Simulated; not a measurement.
# Ga64P63O at 2 levels of theory: results, times and hardware

The system is a supercell of composition Ga64P63O. A run at the HSE06 level (128 atoms, 1×1×1 shifted k mesh) took 4.7 min, on one NVIDIA GB200 GPU and 8 threads of an Arm Neoverse V2. Every run below took under five minutes.

Cell: 128 atoms, edges of 15.382 Å, angles of 60°, 20.11 Å³ per atom. Single point with forces, populations and analysis of states, computed with an electronic-structure code. Settings: plane waves to 420 eV with PAW; a 1×1×1 shifted k mesh; spin-polarised; symmetry off. HSE06 took 4.7 min on one NVIDIA GB200 GPU and 8 threads of an Arm Neoverse V2. Result: gap 0.50 eV, largest force 0.032 eV/Å, net moment 1.00 μB.

Starting cell: 128 atoms, edges of 15.382 Å, angles of 60°, 20.11 Å³ per atom. Its atoms' positions may differ from those above. Relaxation of the atoms, computed with an electronic-structure code. Further output: populations. Settings: plane waves to 420 eV with PAW; a 1×1×1 shifted k mesh; spin-polarised; symmetry off. PBEsol took 14 s on one NVIDIA GB200 GPU and 8 threads of an Arm Neoverse V2. Result: gap 0.13 eV, net moment 1.00 μB.

The HSE06 run was launched with `dft run in.yaml --threads 8 --pin off --max-ram 118750MiB --runs-dir r --events-out ev --progress --plain --backend cuda --devices 0, --max-vram 170GiB`.

Each time is the wall time of a single run on a shared host, where other jobs can slow it. Other jobs may have used the GPU too. The program was a development build of December 2026, and later builds may differ in speed. With spin, its times can include a search for a lower state. Gaps lie between the cell's highest filled and lowest empty level on the k mesh. Results belong to these settings; their convergence is not shown here.
